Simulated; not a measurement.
How long does CCSD(T) take for AlSi2NH6Cl2?

AlSi2NH6Cl2 (SMILES [SiH3][N]([SiH3])[Al]([Cl])[Cl]) has 12 atoms, and is taken here as neutral and with spin multiplicity 1. A run at the CCSD(T)/def2-TZVPP level (325 basis functions) finished in 16 min, on 4 threads of an Arm Neoverse V2.

Neighbour distances: Al–Cl 2.08 Å, Si–N 1.74 Å, Al–N 1.77 Å, Si–H 1.48 to 1.49 Å. Single points, computed with an electronic-structure code. Hardware for each run: 4 threads of an Arm Neoverse V2.

Method     Basis                       Energy (hartree)  Correlation energy (hartree)  HOMO–LUMO gap (eV)  Dipole (D)  Wall time  Notes
BLYP-D4    def2-TZVPP (325 functions)  −1800.46595       –                             4.91                –           3.4 s
revPBE-D4  def2-TZVPP (325 functions)  −1800.13541       –                             5.02                –           3.4 s
B97M-V     def2-TZVPP (325 functions)  −1800.02842       –                             5.52                –           14 s
r²SCAN-D4  def2-TZVPP (325 functions)  −1800.31317       –                             5.60                0.97        8.5 s      also forces
BHLYP-D4   def2-TZVPP (325 functions)  −1800.47724       –                             9.11                –           7.0 s
HSE06-D4   def2-TZVPP (325 functions)  −1799.72001       –                             6.28                –           6.5 s
PBE0-D4    def2-TZVPP (325 functions)  −1799.75848       –                             7.05                –           6.5 s
B2PLYP     def2-TZVPP (325 functions)  −1799.81907       –                             –                   –           9.5 s      26 frozen orbitals
MP2        def2-QZVPP (587 functions)  −1798.08747       −0.98420                      –                   –           33 s       26 frozen orbitals
RPA@PBE    def2-TZVPP (325 functions)  −1798.53406       −1.56739                      –                   –           8.0 s      26 frozen orbitals
CCSD(T)    def2-TZVPP (325 functions)  −1798.06951       −1.02019                      –                   –           16 min     26 frozen orbitals

On like hardware and at like settings, B2PLYP/def2-TZVPP took about 2.8 times as long as BLYP-D4/def2-TZVPP, RPA@PBE/def2-TZVPP about 2.4 times and CCSD(T)/def2-TZVPP about 280 times. No ratio to BLYP-D4/def2-TZVPP is drawn for r²SCAN-D4/def2-TZVPP or MP2/def2-QZVPP, since the runs differ in settings.

The CCSD(T)/def2-TZVPP run was launched with:
    dft run in.yaml --threads 4 --pin off --events-out ev --progress --plain --max-ram 11315MiB

Each time is the wall time of a single run on a shared host, where other jobs can slow it. The times of the program are those of a development build of December 2026. Unless noted, its times include a search for a lower state from other starts. Results belong to these settings; their convergence is not shown here.
